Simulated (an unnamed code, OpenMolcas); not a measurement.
# P2H4: results and run times by method

P2H4 has 6 atoms, and is taken here as neutral and with spin multiplicity 3, which need not be its ground state. A run at the full CI/STO-3G level (22 basis functions) needed 3.9 s in the unnamed code, on 1 thread of an Arm Neoverse V1. Every run below took under a minute.

Neighbour distances: P–P 2.15 Å, P–H 1.40 Å. Single points, computed with the unnamed code. Settings: STO-3G (22 functions); unrestricted. Hardware for each run: 1 thread of an Arm Neoverse V1.

| Method | Energy (hartree) | Correlation energy (hartree) | Wall time | Notes |
| --- | --- | --- | --- | --- |
| BLYP | −677.02719 | – | 2.1 s |  |
| PBE | −676.75940 | – | 2.1 s |  |
| r²SCAN | −677.07042 | – | 6.0 s |  |
| HF | −675.88966 | – | 0.19 s |  |
| HSE06 | −676.84507 | – | 3.3 s |  |
| PBE0 | −676.85892 | – | 2.4 s |  |
| ωB97M-V | −677.14873 | – | 33 s |  |
| B2PLYP | −676.78206 | – | 2.7 s | 10 frozen orbitals |
| MP2 | −675.95039 | −0.06073 | 0.18 s | 10 frozen orbitals |
| RPA@PBE | −676.04196 | −0.17522 | 3.0 s | 10 frozen orbitals |
| CCSD(T) | −675.98178 | −0.09212 | 0.30 s | 10 frozen orbitals |
| CCSDT | −675.98214 | −0.09248 | 0.95 s | 10 frozen orbitals |
| CCSDT(Q) | −675.98218 | −0.09252 | 1.2 s | 10 frozen orbitals |
| CCSDTQ | −675.98219 | −0.09253 | 40 s | 10 frozen orbitals |
| full CI | −675.98219 | – | 3.9 s | 10 frozen orbitals |

No ratio to PBE is drawn for the higher levels, because of different settings or searches for a lower state. CCSDTQ lies 0.41 millihartree below CCSD(T).

The geometry is the same as above. Single points, run with OpenMolcas 26.06. Settings: STO-3G (22 functions). Hardware for each run: 1 thread of an Arm Neoverse V1.

| Method | Energy (hartree) | Notes |
| --- | --- | --- |
| PBE | −676.75939 | unrestricted |
| r²SCAN | −677.07049 | unrestricted |
| HF | −675.88966 | unrestricted |
| B3LYP | −677.11775 | unrestricted |
| CCSD(T) | −675.98179 | 10 frozen orbitals; restricted open-shell |

The full CI run was launched with `dft run in.yaml --threads 1 --pin off --max-ram 2610MiB --events-out events.jsonl --progress --plain --runs-dir runs`.

Each time is the wall time of a single run on a shared host, where other jobs can slow it. The times of the unnamed code are those of a development build of December 2026. Unless noted, its times include a search for a lower state from other starts. The results hold for the settings shown, and need not be converged.
